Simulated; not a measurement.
# Al48N47: results and run times by method

The system is a supercell of composition Al48N47 with a charge of +1 per cell. A run at the HSE06 level (95 atoms, 1×1×1 shifted k mesh) took 21 s, on one NVIDIA GB300 GPU and 8 threads of an Arm Neoverse V2. Every run below took under a minute.

Cell: 95 atoms, edges of 9.341, 10.787 and 9.967 Å, angles of 90°, 10.57 Å³ per atom. Single points with forces, populations and analysis of states, computed with an electronic-structure code. Settings: a 1×1×1 shifted k mesh; no spin polarisation; symmetry off.

| Method | Basis | Gap (eV) | Largest force (eV/Å) | Wall time | Hardware |
| --- | --- | --- | --- | --- | --- |
| LDA | PAW, 420 eV | 3.64 | 0.192 | 3.9 s | 1 × NVIDIA H100 + 4 threads, AMD EPYC 7R13 (Zen 3) |
| PBE | PAW, 420 eV | 3.70 | 0.069 | 4.8 s | 1 × NVIDIA H100 + 4 threads, AMD EPYC 7R13 (Zen 3) |
| r²SCAN | PAW, 500 eV | 4.14 | 0.159 | 6.4 s | 1 × NVIDIA H100 + 4 threads, AMD EPYC 7R13 (Zen 3) |
| HSE06 | PAW, 420 eV | 4.68 | 0.214 | 21 s | 1 × NVIDIA GB300 + 8 threads, Arm Neoverse V2 |
| PBE0 | PAW, 420 eV | 5.41 | 0.221 | 26 s | 1 × NVIDIA H100 + 4 threads, AMD EPYC 7R13 (Zen 3) |

No ratio to PBE is drawn for r²SCAN, HSE06 or PBE0, because of different hardware or settings or a GPU on a shared host. From PBE to HSE06 the gap goes from 3.70 to 4.68 eV.

The HSE06 run was launched with `dft run in.yaml --threads 8 --pin off --max-ram 118750MiB --runs-dir r --events-out ev --progress --plain --backend cuda --devices 0,`.

Times are wall-clock times, each measured once on a shared host, where other jobs can slow it. Other jobs may have used the GPU too. The program was a development build of December 2026, and later builds may differ in speed. Gaps lie between the cell's highest filled and lowest empty level on the k mesh. Results belong to these settings; their convergence is not shown here.
